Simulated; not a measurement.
LiSiH3SO: results and run times by method

LiSiH3SO has 7 atoms, and is taken here as neutral and with spin multiplicity 1. A run at the CCSD(T)/def2-TZVPP level (176 basis functions) took 9.5 s, on 2 threads of an AMD EPYC 9R45 (Zen 5). Every run below took under ten seconds.

Neighbour distances include: Si–S 2.05 Å, Si–O 1.65 Å, Li–S 2.19 Å, Li–Si 2.51 Å. Single points, computed with an electronic-structure code. Settings: def2-TZVPP (176 functions). Each run used 2 threads of an AMD EPYC 9R45 (Zen 5).

Method     Energy (hartree)  Correlation energy (hartree)  HOMO–LUMO gap (eV)  Wall time  Notes
PBE-D4     −771.99787        –                             –                   0.70 s
r²SCAN-D4  −772.32982        –                             –                   1.3 s
B3LYP-D4   −772.47749        –                             –                   0.95 s
PBE0-D4    −772.06461        –                             5.41                0.80 s
ωB97M-V    −772.34711        –                             –                   2.9 s
CCSD(T)    −771.35758        −0.64254                      –                   9.5 s      11 frozen orbitals

At the same numerical settings on the same kind of machine, ωB97M-V took about 2.2 times as long as r²SCAN-D4, and CCSD(T) about 7.3 times. No ratio to r²SCAN-D4 is drawn for B3LYP-D4 or PBE0-D4, because of a very short run.

The CCSD(T) run was launched with:
    dft run in.yaml --threads 2 --pin off --events-out ev --progress --plain --max-ram 4352MiB

Each time is the wall time of a single run on a shared host, where other jobs can slow it. The program was a development build of December 2026, and later builds may differ in speed. Unless noted, its times include a search for a lower state from other starts. The results hold for the settings shown, and need not be converged.
